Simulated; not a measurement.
The cost of calculations on In4Sb3

In4Sb3 has 7 atoms, and is taken here with a charge of +1 and with spin multiplicity 1. A run at the PBE0-DH/def2-SVPD level (224 basis functions) finished in 66 s, on 4 threads of an Arm Neoverse V2. Every run below took under five minutes.

Neighbour distances: Sb–Sb 2.89 to 2.96 Å, In–Sb 3.05 to 3.43 Å, In–In 3.19 Å. Single points, run with an electronic-structure code. Settings: no search from other starts; core potential. Each run used 4 threads of an Arm Neoverse V2.

Method    Basis                      Energy (hartree)  HOMO–LUMO gap (eV)  Wall time  Notes
PBE-D4    def2-TZVP (350 functions)  −1481.44734       1.42                11 s       started from an earlier run
HSE06-D4  def2-TZVP (350 functions)  −1481.43881       1.91                29 s       started from an earlier run
PBE0-D4   def2-TZVP (350 functions)  −1481.44493       2.58                27 s
PBE0-DH   def2-SVPD (224 functions)  −1480.66457       –                   66 s       28 frozen orbitals; also forces

No ratio to PBE-D4/def2-TZVP is drawn for HSE06-D4/def2-TZVP, PBE0-D4/def2-TZVP or PBE0-DH/def2-SVPD, because of different settings or a start from an earlier run.

The PBE0-DH/def2-SVPD run was launched with:
    dft run in.yaml --threads 4 --pin off --events-out ev --progress --plain --max-ram 6963MiB

Times are wall-clock times, each measured once on a shared host, where other jobs can slow it. The program was a development build of December 2026, and later builds may differ in speed. Results belong to these settings; their convergence is not shown here.
